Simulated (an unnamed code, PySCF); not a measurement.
How long does CCSD(T) take for C2H8BNO?

C2H8BNO (SMILES CNB(C)O) has 13 atoms, and is taken here as neutral and with spin multiplicity 1. A run at the CCSD(T)/def2-TZVPP level (267 basis functions) needed 2.1 min in the unnamed code, on 4 threads of an Intel Xeon Platinum 8375C (Ice Lake).

Neighbour distances include: C–N 1.44 Å, B–O 1.38 Å, B–N 1.41 Å, B–C 1.57 Å. Single points, run with the unnamed code. Hardware for each run: 4 threads of an Intel Xeon Platinum 8375C (Ice Lake).

Method     Basis                       Energy (hartree)  Correlation energy (hartree)  HOMO–LUMO gap (eV)  Dipole (D)  Wall time  Notes
PBE-D4     def2-TZVPP (267 functions)  −235.75327        –                             5.64                2.53        3.1 s      also forces
r²SCAN-D4  def2-TZVPP (267 functions)  −235.91750        –                             6.62                2.52        4.2 s      also forces
PBE0-D4    def2-TZVPP (267 functions)  −235.77902        –                             7.85                –           2.9 s
ωB97M-V    def2-TZVPP (267 functions)  −235.94587        –                             11.54               2.54        10 s       also forces
ωB97X-V    def2-TZVPP (267 functions)  −235.98008        –                             12.09               –           7.0 s
B2PLYP     def2-TZVPP (267 functions)  −235.85729        –                             –                   –           6.0 s      5 frozen orbitals
MP2        def2-QZVPP (525 functions)  −235.57202        −0.96934                      –                   –           28 s       5 frozen orbitals
CCSD(T)    def2-TZVPP (267 functions)  −235.57306        −0.98183                      –                   –           2.1 min    5 frozen orbitals

At the same numerical settings on the same kind of machine, r²SCAN-D4/def2-TZVPP took about 1.3 times as long as PBE-D4/def2-TZVPP, and ωB97M-V/def2-TZVPP about 3.2 times. No ratio to PBE-D4/def2-TZVPP is drawn for the other higher levels, since the runs differ in settings.

Another geometry was used too. Neighbour distances include: C–N 1.43 Å, B–O 1.38 Å, B–N 1.41 Å, B–C 1.59 Å. NMR calculations, run with PySCF 2.14.0 (with in-house routines). Settings: pcSseg-2 (292 functions); density fitting. Each run used 1 thread of an Arm Neoverse V1.

Method  Mean C shielding (ppm)  Mean H shielding (ppm)  HOMO–LUMO gap (eV)
PBE     164.0                   29.40                   5.32
B3LYP   163.8                   29.63                   6.85

The CCSD(T)/def2-TZVPP run was launched with:
    dft run in.yaml --threads 4 --pin off --events-out ev --progress --plain --max-ram 10444MiB

Times are wall-clock times, each measured once on a host shared with other jobs, which makes it rough. The times of the unnamed code are those of a development build of December 2026. Unless noted, its times include a search for a lower state from other starts. Results belong to these settings; their convergence is not shown here.
